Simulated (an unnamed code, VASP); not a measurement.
# How long does HSE06 take for Al2BAs3?

The system is a crystal of composition Al2BAs3. A run at the HSE06 level (6 atoms, 6×6×2 k mesh) needed 88 s in the unnamed code, on 4 threads of an Arm Neoverse V1.

Cell: 6 atoms, space group P3m1, edges of 3.813, 3.813 and 9.484 Å, angles of 90°, 90° and 120°, 19.90 Å³ per atom. Single points with forces, stress and bands on a path, computed with the unnamed code. Settings: no spin polarisation. Hardware for each run: 4 threads of an Arm Neoverse V1.

| Method | Basis | k mesh | Gap (eV) | Pressure (GPa) | Largest force (eV/Å) | Wall time | Notes |
| --- | --- | --- | --- | --- | --- | --- | --- |
| PBE | PAW, 420 eV | 12×12×4 | 0.46 | 1.9 | 0.130 | 13 s | also fields on a grid |
| r²SCAN | PAW, 500 eV | 12×12×4 | 0.71 | 0.0 | 0.002 | 22 s |  |
| HSE06 | PAW, 420 eV | 6×6×2 | 1.16 | −0.2 | 0.123 | 88 s |  |
| PBE0 | PAW, 420 eV | 6×6×2 | 1.81 | −0.4 | 0.122 | 92 s |  |

No ratio to PBE is drawn for r²SCAN, HSE06 or PBE0, since the runs differ in settings.

Starting cell: 6 atoms, space group P3m1, edges of 3.839, 3.839 and 9.564 Å, angles of 90°, 90° and 120°, 20.34 Å³ per atom. Relaxation of cell and atoms, computed with VASP 6.6.1. Settings: plane waves to 550 eV with PAW (Al, As, B); a 12×12×4 k mesh; no spin polarisation; r²SCAN. Result: relaxed volume 19.90 Å³/atom, gap 0.71 eV.

The HSE06 run was launched with `dft run input.yaml --threads 4 --pin off --max-ram 6451MiB --backend cpu --events-out ev --progress --plain --runs-dir out`.

Times are wall-clock times, each measured once on a shared host, where other jobs can slow it. The unnamed code was a development build of December 2026, and later builds may differ in speed. Gaps are read on the k mesh, which can miss the band edges. Results belong to these settings; their convergence is not shown here.
